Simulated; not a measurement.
How long does r²SCAN take for MoRe3?

The system is a crystal of composition MoRe3. A relaxation of cell and atoms at the r²SCAN level (4 atoms, 6×6×6 k mesh) needed 33 s, on 1 thread of an Arm Neoverse V2.

Starting cell: 4 atoms, space group Fm-3m, edges of 4.526 Å, angles of 60°, 16.39 Å³ per atom. Relaxations of cell and atoms, computed with an electronic-structure code. Settings: a 6×6×6 k mesh; no spin polarisation. Hardware for each run: 1 thread of an Arm Neoverse V2.

Method  Basis        Relaxed volume (Å³/atom)  Gap (eV)  Wall time
PBE     PAW, 420 eV  15.22                     none      11 s
r²SCAN  PAW, 500 eV  14.99                     none      33 s

No cost ratio is given, since the runs differ in settings.

The r²SCAN run was launched with:
    dft run input.yaml --threads 1 --pin off --max-ram 3072MiB --backend cpu --events-out ev --progress --plain --runs-dir out

Times are wall-clock times, each measured once on a host shared with other jobs, which makes it rough. The times of the program are those of a development build of December 2026. The results hold for the settings shown, and need not be converged.
